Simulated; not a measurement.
# The cost of calculations on MnNF4

MnNF4 has 6 atoms, and is taken here with a charge of −2 and with spin multiplicity 1. A run at the RPA@PBE/def2-SVPD level (146 basis functions) took 1.7 s, on 4 threads of an Intel Xeon 6975P-C (Granite Rapids), building on an earlier run. Every run below took under ten seconds.

Neighbour distances: Mn–F 1.89 Å, Mn–N 1.48 Å. Single points, run with an electronic-structure code. Settings: no search from other starts. Each one ran with 4 threads of an Intel Xeon 6975P-C (Granite Rapids).

| Method | Basis | Energy (hartree) | Correlation energy (hartree) | HOMO–LUMO gap (eV) | Wall time | Notes |
| --- | --- | --- | --- | --- | --- | --- |
| LDA | def2-TZVPD (245 functions) | −1600.15126 | – | 0.87 | 0.80 s | started from an earlier run |
| PBE-D4 | def2-TZVPD (245 functions) | −1604.78674 | – | 0.91 | 1.6 s | started from an earlier run; also forces |
| r²SCAN-D4 | def2-TZVPD (245 functions) | −1605.21480 | – | 1.64 | 2.4 s | started from an earlier run |
| HF | STO-3G (43 functions) | −1582.92314 | – | 15.68 | 0.20 s |  |
| PBE0-D4 | def2-TZVPD (245 functions) | −1604.71228 | – | 4.16 | 2.1 s | started from an earlier run |
| r²SCAN0-D4 | def2-TZVPD (245 functions) | −1605.04640 | – | 4.86 | 3.1 s | started from an earlier run |
| ωB97M-V | def2-TZVPD (245 functions) | −1605.20172 | – | 7.30 | 6.0 s | started from an earlier run |
| PBE-QIDH | def2-TZVPD (245 functions) | −1604.54439 | – | – | 4.0 s | 10 frozen orbitals; started from an earlier run |
| RPA@PBE | def2-SVPD (146 functions) | −1603.35193 | −2.21624 | – | 1.7 s | 10 frozen orbitals; started from an earlier run |

No ratio to PBE-D4/def2-TZVPD is drawn for the higher levels, since the runs differ in settings. The highest filled level lies above zero in at least one run, where the extra charge is then held only by the finite basis.

The RPA@PBE/def2-SVPD run was launched with `dft run in.yaml --threads 4 --pin off --events-out ev --progress --plain --max-ram 3916MiB`.

Times are wall-clock times, each measured once on a shared host, where other jobs can slow it. The program was a development build of December 2026, and later builds may differ in speed. The results hold for the settings shown, and need not be converged.
